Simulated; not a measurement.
# What PBEsol and r²SCAN cost for Ga7AlO12

The system is a periodic cell of composition Ga7AlO12. A run at the r²SCAN level (120 atoms, 1×1×1 shifted k mesh) finished in 13 s, on one NVIDIA H100 GPU and 4 threads of an AMD EPYC 7R13 (Zen 3). Every run below took under a minute.

Cell: 120 atoms, space group P1, edges of 12.219, 9.091 and 11.576 Å, angles of 90°, 103.8° and 90°, 10.41 Å³ per atom. Single point with forces, populations, fields on a grid and analysis of states, run with an electronic-structure code. Settings: plane waves to 500 eV with PAW; a 1×1×1 shifted k mesh; no spin polarisation; symmetry off. r²SCAN took 13 s on one NVIDIA H100 GPU and 4 threads of an AMD EPYC 7R13 (Zen 3). Result: gap 4.07 eV, largest force 0.133 eV/Å.

Starting cell: 120 atoms, space group P1, edges of 12.222, 9.096 and 11.579 Å, angles of 90°, 103.8° and 90°, 10.42 Å³ per atom. Relaxation of the atoms and part of the cell, run with an electronic-structure code. Further output: populations. Settings: plane waves to 420 eV with PAW; a 1×1×1 shifted k mesh; no spin polarisation; symmetry off. PBEsol took 17 s on one NVIDIA H100 GPU and 4 threads of an AMD EPYC 7R13 (Zen 3). Result: relaxed volume 10.41 Å³/atom, gap 3.34 eV.

The r²SCAN run was launched with `dft run in.yaml --threads 4 --pin off --max-ram 61750MiB --runs-dir r --events-out ev --progress --plain --backend cuda --devices 0, --max-vram 37GiB`.

Each time is the wall time of a single run on a shared host, where other jobs can slow it. Other jobs may have used the GPU too. The times of the program are those of a development build of December 2026. Gaps are read on the k mesh, which can miss the band edges. The results hold for the settings shown, and need not be converged.
